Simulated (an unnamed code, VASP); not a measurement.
How long does r²SCAN take for InSbSe4?

The system is a crystal of composition InSbSe4. A relaxation of cell and atoms at the r²SCAN+rVV10 level (6 atoms, 6×6×6 k mesh) finished in 3.8 min in the unnamed code, on 2 threads of an Arm Neoverse V1.

Starting cell: 6 atoms, space group I-4, edges of 6.699 Å, angles of 128.6°, 128.6° and 75.6°, 29.75 Å³ per atom. Relaxation of cell and atoms, computed with the unnamed code. Settings: plane waves to 500 eV with PAW; a 6×6×6 k mesh; no spin polarisation. r²SCAN+rVV10 took 3.8 min on 2 threads of an Arm Neoverse V1. Result: relaxed volume 30.44 Å³/atom, gap 1.33 eV.

The cell is the same as at the start above. Single point with forces and stress, run with VASP 6.6.1. Settings: plane waves to 500 eV with PAW (In_d, Sb, Se); a 6×6×6 k mesh; no spin polarisation; PBEsol. Result: gap 0.89 eV, pressure 0.1 GPa, largest force 0.037 eV/Å.

The r²SCAN+rVV10 run was launched with:
    dft run input.yaml --threads 2 --pin off --max-ram 2211MiB --backend cpu --events-out ev --progress --plain --runs-dir out

Each time is the wall time of a single run on a host shared with other jobs, which makes it rough. The unnamed code was a development build of December 2026, and later builds may differ in speed. Gaps are read on the k mesh, which can miss the band edges. Results belong to these settings; their convergence is not shown here.
